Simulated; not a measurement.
# What PBE and r²SCAN cost for SrMg2

The system is a crystal of composition SrMg2. A relaxation of cell and atoms at the r²SCAN level (12 atoms, 6×6×3 k mesh) finished in 42 s, on 4 threads of an Intel Xeon Platinum 8488C (Sapphire Rapids).

Starting cell: 12 atoms, space group P6_3/mmc, edges of 6.484, 6.484 and 10.451 Å, angles of 90°, 90° and 120°, 31.71 Å³ per atom. Relaxations of cell and atoms, run with an electronic-structure code. Settings: no spin polarisation.

| Method | Basis | k mesh | Relaxed volume (Å³/atom) | Gap (eV) | Wall time | Hardware | Notes |
| --- | --- | --- | --- | --- | --- | --- | --- |
| PBE | PAW, 420 eV | 6×6×4 | 31.41 | none | 35 s | 1 thread, AMD EPYC 9R45 (Zen 5) | also fields on a grid |
| r²SCAN | PAW (an earlier set), 500 eV | 6×6×3 | 31.43 | none | 42 s | 4 threads, Intel Xeon Platinum 8488C (Sapphire Rapids) |  |

No cost ratio is given, since the runs differ in hardware and settings.

The r²SCAN run was launched with `dft run input.yaml --threads 4 --pin off --max-ram 10240MiB --backend cpu --events-out ev --progress --plain --runs-dir out`.

Times are wall-clock times, each measured once on a shared host, where other jobs can slow it. The times of the program are those of a development build of December 2026. The results hold for the settings shown, and need not be converged.
